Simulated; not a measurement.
# Ag3Sn at 3 levels of theory: results, times and hardware

The system is a crystal of composition Ag3Sn. A run at the r²SCAN level (4 atoms, 18×18×6 k mesh) needed 5.8 min, on 1 thread of an Arm Neoverse V1. Every run below took under ten minutes.

Cell: 4 atoms, space group P-6m2, edges of 3.121, 3.121 and 9.576 Å, angles of 90°, 90° and 120°, 20.19 Å³ per atom. Single points with forces and stress, run with an electronic-structure code. Settings: an 18×18×6 k mesh; no spin polarisation. Each run used 1 thread of an Arm Neoverse V1.
- PBE (plane waves to 420 eV with PAW): 42 s; no gap, pressure 0.0 GPa, largest force 0.000 eV/Å
- PBEsol (plane waves to 420 eV with PAW; also bands on a path, DOS, Bader charges, populations and fields on a grid): 3.7 min; no gap, pressure −5.2 GPa, largest force 0.078 eV/Å
- r²SCAN (plane waves to 500 eV with PAW; also bands on a path, DOS, Bader charges, populations and fields on a grid): 5.8 min; no gap, pressure −2.3 GPa, largest force 0.075 eV/Å

No ratio to PBE is drawn for r²SCAN, since the runs differ in settings.

The r²SCAN run was launched with `dft run input.yaml --threads 1 --pin off --max-ram 2560MiB --backend cpu --events-out ev --progress --plain --runs-dir out`.

Times are wall-clock times, each measured once on a shared host, where other jobs can slow it. The times of the program are those of a development build of December 2026. The results hold for the settings shown, and need not be converged.
